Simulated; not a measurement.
# Timings for GeSiH5O: r²SCAN, CCSD(T) and more

GeSiH5O (SMILES O[SiH2][GeH2]) has 8 atoms, and is taken here as neutral and with spin multiplicity 2. A run at the CCSD(T)/def2-SVP level (89 basis functions) needed 13 s, on 2 threads of an Intel Xeon Platinum 8259CL (Cascade Lake). Every run below took under a minute.

Neighbour distances include: Ge–Si 2.37 Å, Si–O 1.67 Å, Ge–H 1.54 Å, Si–H 1.50 Å. Single points, computed with an electronic-structure code. Settings: unrestricted. Each run used 2 threads of an Intel Xeon Platinum 8259CL (Cascade Lake).
- PBE0 (def2-TZVPD, 182 functions; also forces): 7.8 s; energy −2444.30266 hartree, dipole 1.40 D
- MP2 (def2-TZVPP, 191 functions; 15 frozen orbitals): 5.4 s; energy −2442.74173 hartree, correlation energy −0.60680 hartree
- CCSD(T) (def2-SVP, 89 functions; 15 frozen orbitals): 13 s; energy −2442.21103 hartree, correlation energy −0.54734 hartree

No ratio to PBE0/def2-TZVPD is drawn for MP2/def2-TZVPP or CCSD(T)/def2-SVP, since the runs differ in settings.

Another geometry was used too. Neighbour distances include: Ge–Si 2.37 Å, Si–O 1.62 Å, Ge–H 1.56 Å, Si–H 1.47 Å. Single point, run with an electronic-structure code. Settings: def2-SVP (89 functions); unrestricted; no search from other starts. r²SCAN-D4 took 2.6 s on 2 threads of an Intel Xeon Platinum 8259CL (Cascade Lake). Result: energy −2444.22391 hartree.

The CCSD(T)/def2-SVP run was launched with `dft run input.yaml --threads 2 --pin off --max-ram 4350MiB --events-out events.jsonl --progress --plain --runs-dir runs`.

Times are wall-clock times, each measured once on a shared host, where other jobs can slow it. The program was a development build of December 2026, and later builds may differ in speed. Unless noted, its times include a search for a lower state from other starts. The results hold for the settings shown, and need not be converged.
